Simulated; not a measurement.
CH3AlClMg at 2 levels of theory: results, times and hardware

CH3AlClMg has 7 atoms, and is taken here with a charge of −1 and with spin multiplicity 1. A run at the r²SCAN-D4/def2-SVPD level (116 basis functions) finished in 2.0 s, on 2 threads of an Arm Neoverse V2. Every run below took under ten seconds.

Neighbour distances include: Al–Cl 2.16 Å, Mg–Cl 2.90 Å, Mg–Al 2.69 Å, Al–C 1.90 Å. Single points, run with an electronic-structure code. Each one ran with 2 threads of an Arm Neoverse V2.

Method     Basis                      Energy (hartree)  Wall time  Notes
r²SCAN-D4  def2-SVPD (116 functions)  −942.24583        2.0 s      no search from other starts
HF         STO-3G (35 functions)      −929.63471        0.10 s

No ratio is drawn from the two times, since the runs differ in settings.

The r²SCAN-D4/def2-SVPD run was launched with:
    dft run input.yaml --threads 2 --pin off --max-ram 4350MiB --events-out events.jsonl --progress --plain --runs-dir runs

Times are wall-clock times, each measured once on a host shared with other jobs, which makes it rough. The program was a development build of December 2026, and later builds may differ in speed. Unless noted, its times include a search for a lower state from other starts. The results hold for the settings shown, and need not be converged.
